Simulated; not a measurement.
Timings for C3H7CdFO: ωB97 and PBE-QIDH

C3H7CdFO has 13 atoms, and is taken here with a charge of +1 and with spin multiplicity 2. A run at the PBE-QIDH/def2-mTZVP level (154 basis functions) took 11 s, on 4 threads of an Intel Xeon Platinum 8488C (Sapphire Rapids). Every run below took under a minute.

Neighbour distances include: Cd–F 1.93 Å, Cd–O 1.96 Å, C–O 1.41 Å, C–C 1.52 Å. Single point, run with an electronic-structure code. Settings: def2-mTZVPP (173 functions); unrestricted; core potential. ωB97 took 18 s on 4 threads of an Intel Xeon Platinum 8488C (Sapphire Rapids). Result: energy −461.12150 hartree.

Another geometry was used too. Neighbour distances include: Cd–F 1.71 Å, Cd–O 2.22 Å, C–O 1.16 Å, C–C 1.61 to 1.68 Å. No bond of normal length joins C3H5CdFO, H and H, which come within 1.39 Å. The geometry need not be a minimum. Single point, run with an electronic-structure code. Settings: def2-mTZVP (154 functions); unrestricted; core potential. PBE-QIDH (5 frozen orbitals) took 11 s on 4 threads of an Intel Xeon Platinum 8488C (Sapphire Rapids). Result: energy −459.74298 hartree.

The PBE-QIDH/def2-mTZVP run was launched with:
    dft run in.yaml --threads 4 --pin off --events-out ev --progress --plain --max-ram 11315MiB

Each time is the wall time of a single run on a host shared with other jobs, which makes it rough. The times of the program are those of a development build of December 2026. Unless noted, its times include a search for a lower state from other starts. The results hold for the settings shown, and need not be converged.
